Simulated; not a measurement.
# Timings for VO2Cl2: PBE, PBE0 and more

VO2Cl2 has 5 atoms, and is taken here with a charge of −1 and with spin multiplicity 3, which need not be its ground state. A run at the PBE0-D4/def2-TZVPD level (220 basis functions) finished in 23 s, on 4 threads of an Arm Neoverse V1. Every run below took under a minute.

Neighbour distances: V–Cl 2.28 Å, V–O 1.61 Å. Single points, run with an electronic-structure code. Settings: def2-TZVPD (220 functions); unrestricted; no search from other starts. Hardware for each run: 4 threads of an Arm Neoverse V1.
- PBE-D4 (started from an earlier run): 6.5 s; energy −2014.44211 hartree
- r²SCAN-D4 (started from an earlier run): 14 s; energy −2015.01987 hartree
- PBE0-D4: 23 s; energy −2014.47916 hartree

No ratio to PBE-D4 is drawn for r²SCAN-D4 or PBE0-D4, because of different settings or a start from an earlier run. The highest filled level lies above zero in at least one run, where the extra charge is then held only by the finite basis.

The PBE0-D4 run was launched with `dft run in.yaml --threads 4 --pin off --events-out ev --progress --plain --max-ram 3916MiB`.

Times are wall-clock times, each measured once on a host shared with other jobs, which makes it rough. The program was a development build of December 2026, and later builds may differ in speed. The results hold for the settings shown, and need not be converged.
